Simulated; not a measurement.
What PBE and B3LYP cost for CH4AlOSi

CH4AlOSi has 8 atoms, and is taken here with a charge of +1 and with spin multiplicity 1. A run at the B3LYP-D4/def2-TZVPP level (202 basis functions) took 2.4 s, on 2 threads of an Intel Xeon 6975P-C (Granite Rapids).

Neighbour distances include: Si–O 1.85 Å, Al–O 1.84 Å, Si–C 1.63 Å, Si–H 1.46 Å. Single points, computed with an electronic-structure code. Settings: def2-TZVPP (202 functions). Each one ran with 2 threads of an Intel Xeon 6975P-C (Granite Rapids).

Method     Energy (hartree)  HOMO–LUMO gap (eV)  Wall time
PBE-D4     −646.90529        –                   3.5 s
r²SCAN-D4  −647.19304        –                   6.5 s
B3LYP-D4   −647.36142        –                   2.4 s
PBE0-D4    −646.93069        1.35                2.5 s
ωB97M-V    −647.19394        –                   8.5 s

On like hardware and at like settings, r²SCAN-D4 took about 1.9 times as long as PBE-D4, and ωB97M-V about 2.5 times.

The B3LYP-D4 run was launched with:
    dft run in.yaml --threads 2 --pin off --events-out ev --progress --plain --max-ram 4352MiB

Times are wall-clock times, each measured once on a host shared with other jobs, which makes it rough. The times of the program are those of a development build of December 2026. Unless noted, its times include a search for a lower state from other starts. The results hold for the settings shown, and need not be converged.
